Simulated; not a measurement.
# What PBE and CCSD(T) cost for CH4ClSi

CH4ClSi has 7 atoms, and is taken here with a charge of −1 and with spin multiplicity 1. A run at the CCSD(T)/def2-TZVPPD level (204 basis functions) took 51 s, on 2 threads of an Arm Neoverse V1. Every run below took under a minute.

Neighbour distances: Si–C 1.70 Å, Si–H 1.47 to 1.50 Å, C–H 1.08 to 1.09 Å. No bond of normal length joins CH4Si and Cl, which come within 2.77 Å. Single points, run with an electronic-structure code. Settings: def2-TZVPPD (204 functions). Each run used 2 threads of an Arm Neoverse V1.
- PBE-D4: 2.0 s; energy −789.86224 hartree
- r²SCAN-D4: 4.5 s; energy −790.17040 hartree
- B3LYP-D4: 3.7 s; energy −790.31072 hartree
- PBE0-D4: 3.2 s; energy −789.92918 hartree, HOMO–LUMO gap 3.96 eV
- ωB97M-V: 11 s; energy −790.18081 hartree
- CCSD(T) (11 frozen orbitals): 51 s; energy −789.23059 hartree, correlation energy −0.57655 hartree

With matching settings and hardware, r²SCAN-D4 took about 2.2 times as long as PBE-D4, ωB97M-V about 5.1 times and CCSD(T) about 25 times.

The CCSD(T) run was launched with `dft run in.yaml --threads 2 --pin off --events-out ev --progress --plain --max-ram 4352MiB`.

Times are wall-clock times, each measured once on a shared host, where other jobs can slow it. The program was a development build of December 2026, and later builds may differ in speed. Unless noted, its times include a search for a lower state from other starts. Results belong to these settings; their convergence is not shown here.
